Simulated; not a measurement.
The cost of calculations on C2H3AlF2O

C2H3AlF2O has 9 atoms, and is taken here as neutral and with spin multiplicity 1. A run at the CCSD(T)/def2-TZVPP level (239 basis functions) finished in 2.9 min, on 4 threads of an Arm Neoverse V2. Every run below took under five minutes.

Neighbour distances include: Al–F 1.64 Å, Al–O 2.33 Å, Al–C 1.96 to 1.98 Å, C–F 1.40 Å. Single points, computed with an electronic-structure code. Each one ran with 4 threads of an Arm Neoverse V2.

Method     Basis                       Energy (hartree)  Correlation energy (hartree)  HOMO–LUMO gap (eV)  Dipole (D)  Wall time  Notes
PBE-D4     def2-TZVPP (239 functions)  −595.05230        –                             4.50                1.34        2.5 s      also forces
r²SCAN-D4  def2-TZVPP (239 functions)  −595.35721        –                             5.01                1.46        5.5 s      also forces
B3LYP-D4   def2-TZVPP (239 functions)  −595.57965        –                             6.22                1.52        4.3 s      also forces
PBE0-D4    def2-TZVPP (239 functions)  −595.07308        –                             6.66                –           2.9 s
ωB97X-V    def2-TZVPP (239 functions)  −595.39046        –                             10.94               –           7.5 s
B2PLYP     def2-TZVPP (239 functions)  −595.20961        –                             –                   –           5.5 s      10 frozen orbitals
MP2        def2-QZVPP (445 functions)  −594.57106        −1.23035                      –                   –           18 s       10 frozen orbitals
CCSD(T)    def2-TZVPP (239 functions)  −594.51261        −1.19508                      –                   –           2.9 min    10 frozen orbitals

With matching settings and hardware, r²SCAN-D4/def2-TZVPP took about 2.2 times as long as PBE-D4/def2-TZVPP, and B3LYP-D4/def2-TZVPP about 1.8 times. No ratio to PBE-D4/def2-TZVPP is drawn for the other higher levels, since the runs differ in settings.

The CCSD(T)/def2-TZVPP run was launched with:
    dft run in.yaml --threads 4 --pin off --events-out ev --progress --plain --max-ram 10444MiB

Times are wall-clock times, each measured once on a host shared with other jobs, which makes it rough. The program was a development build of December 2026, and later builds may differ in speed. Unless noted, its times include a search for a lower state from other starts. Results belong to these settings; their convergence is not shown here.
